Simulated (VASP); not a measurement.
ErAs: results and run times by method

The system is a crystal of composition ErAs. A run at the r²SCAN level (2 atoms, 10×10×10 k mesh) took 17 min in VASP, with 1 MPI rank on an AMD EPYC (Zen 5).

Cell: 2 atoms, space group Pm-3m, edges of 3.587 Å, angles of 90°, 23.07 Å³ per atom. Single points with populations, run with VASP 6.6.1. Settings: spin-polarised. Hardware for each run: 1 MPI rank on an AMD EPYC (Zen 5).

Method  Basis                 k mesh    Gap (eV)  Pressure (GPa)  Net moment (μB)  Wall time  Notes
PBE     PAW (As, Er), 600 eV  6×6×6     none      0.6             2.55             87 s
r²SCAN  PAW (As, Er), 800 eV  10×10×10  none      −1.4            2.59             17 min     also fields on a grid

No ratio is drawn from the two times, since the runs differ in settings. The time of r²SCAN includes a first step with PBE, which took 6.0 min.

Each step of the r²SCAN run was launched with:
    mpirun -np 1 vasp_std > vasp.out

Times are wall-clock times, each measured once on a shared host, where other jobs can slow it. Some runs may not have reached the lowest state. The results hold for the settings shown, and need not be converged.
